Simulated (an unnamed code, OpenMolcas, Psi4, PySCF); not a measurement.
How long does CCSD(T) take for NOF?

NOF (SMILES O=NF) has 3 atoms, and is taken here as neutral and with spin multiplicity 1. A run at the CCSD(T)/def2-SVP level (42 basis functions) took 0.67 s in the unnamed code, on 1 thread of an Intel Xeon at 2.7 GHz.

Neighbour distances: N–F 1.49 Å, N–O 1.14 Å. Single points, computed with the unnamed code.

Method    Basis                    Energy (hartree)  Correlation energy (hartree)  Wall time  Hardware                         Notes
BLYP      STO-3G (15 functions)    −226.44166        –                             0.62 s     1 thread, Arm Neoverse V1
PBE       STO-3G (15 functions)    −226.28916        –                             0.62 s     1 thread, Arm Neoverse V1
r²SCAN    STO-3G (15 functions)    −226.44439        –                             1.7 s      1 thread, Arm Neoverse V1
HF        STO-3G (15 functions)    −225.50202        –                             0.08 s     1 thread, Arm Neoverse V1
B3LYP     STO-3G (15 functions)    −226.47845        –                             0.66 s     1 thread, Arm Neoverse V1
PBE0      STO-3G (15 functions)    −226.30006        –                             0.62 s     1 thread, Arm Neoverse V1
ωB97M-V   STO-3G (15 functions)    −226.50905        –                             10 s       1 thread, Arm Neoverse V1
B2PLYP    STO-3G (15 functions)    −226.22106        –                             0.87 s     1 thread, Arm Neoverse V1        3 frozen orbitals
MP2       STO-3G (15 functions)    −225.65115        −0.14913                      0.08 s     1 thread, Arm Neoverse V1        3 frozen orbitals
RPA@PBE   STO-3G (15 functions)    −225.76203        −0.30990                      1.1 s      1 thread, Arm Neoverse V1        3 frozen orbitals
CCSD(T)   STO-3G (15 functions)    −225.68570        −0.18368                      0.18 s     1 thread, Arm Neoverse V1        3 frozen orbitals
CCSD(T)   def2-SVP (42 functions)  −228.99336        −0.56956                      0.67 s     1 thread, Intel Xeon at 2.7 GHz  3 frozen orbitals
CCSDT     STO-3G (15 functions)    −225.68863        −0.18661                      0.36 s     1 thread, Arm Neoverse V1        3 frozen orbitals
CCSDT(Q)  STO-3G (15 functions)    −225.68965        −0.18763                      0.58 s     1 thread, Arm Neoverse V1        3 frozen orbitals
CCSDTQ    STO-3G (15 functions)    −225.68953        −0.18750                      14 s       1 thread, Arm Neoverse V1        3 frozen orbitals
full CI   STO-3G (15 functions)    −225.68957        –                             0.38 s     1 thread, Arm Neoverse V1        3 frozen orbitals

On like hardware and at like settings, ωB97M-V/STO-3G took about 6.0 times as long as r²SCAN/STO-3G. No ratio to r²SCAN/STO-3G is drawn for the other higher levels, because of different hardware or settings, searches for a lower state or a very short run. CCSDTQ/STO-3G lies 3.83 millihartree below CCSD(T)/STO-3G.

The geometry is the same as above. Single points, computed with PySCF 2.14.0. Settings: STO-3G (15 functions).

Method   Energy (hartree)  Correlation energy (hartree)  HOMO–LUMO gap (eV)  Dipole (D)  Notes
PBE      −226.28916        –                             2.80                0.39
r²SCAN   −226.44439        –                             3.24                0.34
HF       −225.50202        –                             15.30               0.36
B3LYP    −226.47845        –                             5.16                0.34
B2PLYP   −226.22106        –                             –                   –           3 frozen orbitals
MP2      −225.65115        −0.14913                      –                   –           3 frozen orbitals
CISD     −225.66973        −0.16771                      –                   –           3 frozen orbitals
CCSD(T)  −225.68570        −0.18368                      –                   –           3 frozen orbitals
CCSDTQ   −225.68953        −0.18750                      –                   –           3 frozen orbitals

No ratio to PBE is drawn for the higher levels, because of a very short run. CCSDTQ lies 3.83 millihartree below CCSD(T).

Another geometry was used too. Neighbour distances: N–F 1.48 Å, N–O 1.13 Å. Single points, run with Psi4 1.11. Settings: def2-TZVPP (93 functions). Each one ran with 1 thread of an Intel Xeon at 2.5 GHz (Skylake/Cascade Lake).

Method      Energy (hartree)  Correlation energy (hartree)  HOMO–LUMO gap (eV)  Dipole (D)  Notes
PBE         −229.60723        –                             3.64                1.26
r²SCAN      −229.71672        –                             4.11                1.33        also forces
HF          −228.72165        –                             15.63               1.64        also forces
PBE0        −229.58129        –                             6.53                1.40
DSD-PBEP86  −229.49500        –                             –                   –           3 frozen orbitals; density fitting for correlation
MP2         −229.41320        −0.69155                      –                   –           3 frozen orbitals
MP3         −229.39547        −0.67383                      –                   –           3 frozen orbitals
CCSD        −229.40669        −0.68505                      –                   –           3 frozen orbitals

MP2 gives 101 % of the correlation energy of CCSD.

Neighbour distances: N–F 1.49 Å, N–O 1.14 Å. Single points, run with OpenMolcas 26.06. Settings: STO-3G (15 functions). Each run used 1 thread of an Intel Xeon 6975P-C (Granite Rapids).

Method   Energy (hartree)  Correlation energy (hartree)  HOMO–LUMO gap (eV)  Dipole (D)  Notes
PBE      −226.28916        –                             2.80                0.39
r²SCAN   −226.44440        –                             3.24                0.34
HF       −225.50202        –                             15.30               0.36
PBE0     −226.30006        –                             5.71                0.34
B2PLYP   −226.22106        –                             –                   –           3 frozen orbitals
MP2      −225.65115        −0.14913                      –                   –           3 frozen orbitals
CISD     −225.66973        −0.16771                      –                   –           3 frozen orbitals
CCSD(T)  −225.68570        −0.18368                      –                   –           3 frozen orbitals; Cholesky decomposition

No ratio to PBE is drawn for the higher levels, because of different settings or a very short run.

The CCSD(T)/def2-SVP run was launched with:
    dft run job.yaml --threads 1 --pin off --max-ram 2610MiB --events-out events.jsonl --progress --plain --runs-dir runs

Each time is the wall time of a single run on a host shared with other jobs, which makes it rough. The times of the unnamed code are those of a development build of December 2026. Unless noted, its times include a search for a lower state from other starts. The results hold for the settings shown, and need not be converged.
